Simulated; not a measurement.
# The cost of calculations on C4H7BN2

C4H7BN2 (SMILES Bn1ccc(N)c1) has 14 atoms, and is taken here as neutral and with spin multiplicity 1. A run at the CCSD(T)/def2-SVP level (133 basis functions) finished in 42 s, on 2 threads of an Arm Neoverse V2. Every run below took under a minute.

Neighbour distances include: C–N 1.39 to 1.40 Å, C–C 1.37 to 1.45 Å, B–N 1.42 Å, N–H 1.01 Å. Single points, computed with an electronic-structure code. Each run used 2 threads of an Arm Neoverse V2.
- MP2 (def2-TZVPP, 315 functions; 7 frozen orbitals): 17 s; energy −290.38976 hartree, correlation energy −1.14873 hartree
- CCSD(T) (def2-SVP, 133 functions; 7 frozen orbitals): 42 s; energy −289.94648 hartree, correlation energy −1.02665 hartree

No cost ratio is given, since the runs differ in settings.

Another geometry was used too. Neighbour distances include: C–N 1.38 to 1.39 Å, C–C 1.35 to 1.43 Å, B–N 1.40 Å, N–H 1.01 Å. Single point, run with an electronic-structure code. Settings: def2-SVP (133 functions); no search from other starts. r²SCAN-D4 took 3.3 s on 2 threads of an Arm Neoverse V2. Result: energy −290.61104 hartree, HOMO–LUMO gap 3.15 eV.

The CCSD(T)/def2-SVP run was launched with `dft run input.yaml --threads 2 --pin off --max-ram 5220MiB --events-out events.jsonl --progress --plain --runs-dir runs`.

Each time is the wall time of a single run on a shared host, where other jobs can slow it. The program was a development build of December 2026, and later builds may differ in speed. Unless noted, its times include a search for a lower state from other starts. Results belong to these settings; their convergence is not shown here.
